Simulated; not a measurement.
C2H7BSi: results and run times by method

C2H7BSi (SMILES B1CC[SiH2]1) has 11 atoms, and is taken here as neutral and with spin multiplicity 1. A run at the CCSD(T)/def2-TZVPP level (233 basis functions) took 6.1 min, on 2 threads of an Arm Neoverse V2. Every run below took under ten minutes.

Neighbour distances include: Si–C 1.91 Å, B–Si 2.02 Å, C–C 1.56 Å, B–C 1.57 Å. Single points, computed with an electronic-structure code. Hardware for each run: 2 threads of an Arm Neoverse V2.

Method     Basis                       Energy (hartree)  Correlation energy (hartree)  HOMO–LUMO gap (eV)  Dipole (D)  Wall time  Notes
LDA        def2-TZVPP (233 functions)  −392.53320        –                             3.18                –           1.4 s
BLYP-D4    def2-TZVPP (233 functions)  −394.69912        –                             3.40                –           2.5 s
B97M-V     def2-TZVPP (233 functions)  −394.69549        –                             3.86                –           12 s
r²SCAN-D4  def2-TZVPP (233 functions)  −394.65751        –                             3.88                0.90        6.0 s      also forces
HSE06-D4   def2-TZVPP (233 functions)  −394.48731        –                             4.70                –           3.4 s
LC-ωPBE    def2-TZVPP (233 functions)  −394.59140        –                             10.48               –           3.1 s
PBE0-D4    def2-TZVPP (233 functions)  −394.50172        –                             5.48                –           3.0 s
B2PLYP     def2-TZVPP (233 functions)  −394.52357        –                             –                   –           6.5 s      8 frozen orbitals
MP2        def2-QZVPP (451 functions)  −394.02947        −0.59894                      –                   –           24 s       8 frozen orbitals
RPA@PBE    def2-TZVPP (233 functions)  −394.37937        −1.00690                      –                   –           6.0 s      8 frozen orbitals
CCSD(T)    def2-TZVPP (233 functions)  −394.05550        −0.63854                      –                   –           6.1 min    8 frozen orbitals

At the same numerical settings on the same kind of machine, B2PLYP/def2-TZVPP took about 4.7 times as long as LDA/def2-TZVPP, RPA@PBE/def2-TZVPP about 4.3 times and CCSD(T)/def2-TZVPP about 260 times. No ratio to LDA/def2-TZVPP is drawn for r²SCAN-D4/def2-TZVPP or MP2/def2-QZVPP, since the runs differ in settings.

The CCSD(T)/def2-TZVPP run was launched with:
    dft run in.yaml --threads 2 --pin off --events-out ev --progress --plain --max-ram 4352MiB

Each time is the wall time of a single run on a host shared with other jobs, which makes it rough. The program was a development build of December 2026, and later builds may differ in speed. Unless noted, its times include a search for a lower state from other starts. Results belong to these settings; their convergence is not shown here.
